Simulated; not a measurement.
# AuAl4: results and run times by method

AuAl4 has 5 atoms, and is taken here with a charge of +1 and with spin multiplicity 1. A run at the CCSD(T)/def2-TZVPP level (224 basis functions) needed 69 s, on 4 threads of an AMD EPYC 7B13 (Zen 3), building on an earlier run. Every run below took under five minutes.

Neighbour distances: Au–Al 2.63 to 2.85 Å, Al–Al 2.49 to 2.85 Å. Single points, run with an electronic-structure code. Settings: no search from other starts; core potential; started from an earlier run. Hardware for each run: 4 threads of an AMD EPYC 7B13 (Zen 3).

| Method | Basis | Energy (hartree) | Correlation energy (hartree) | HOMO–LUMO gap (eV) | Wall time | Notes |
| --- | --- | --- | --- | --- | --- | --- |
| LDA | def2-TZVP (188 functions) | −1100.92991 | – | 0.57 | 1.1 s |  |
| PBE-D4 | def2-TZVP (188 functions) | −1104.80321 | – | 0.59 | 2.3 s | also forces |
| B97M-V | def2-TZVP (188 functions) | −1105.01242 | – | 0.79 | 7.5 s |  |
| r²SCAN-D4 | def2-TZVP (188 functions) | −1105.21951 | – | 0.72 | 4.2 s |  |
| BHLYP-D4 | def2-TZVP (188 functions) | −1105.12483 | – | 3.15 | 3.8 s |  |
| PBE0-D4 | def2-TZVP (188 functions) | −1104.81871 | – | 1.88 | 2.8 s |  |
| MP2 | def2-TZVP (188 functions) | −1102.97156 | −0.74066 | – | 2.7 s | 20 frozen orbitals |
| CCSD(T) | def2-TZVPP (224 functions) | −1103.17278 | −0.94127 | – | 69 s | 20 frozen orbitals |

No ratio to PBE-D4/def2-TZVP is drawn for the higher levels, since the runs differ in settings.

The CCSD(T)/def2-TZVPP run was launched with `dft run in.yaml --threads 4 --pin off --events-out ev --progress --plain --max-ram 4787MiB`.

Times are wall-clock times, each measured once on a shared host, where other jobs can slow it. The times of the program are those of a development build of December 2026. The results hold for the settings shown, and need not be converged.
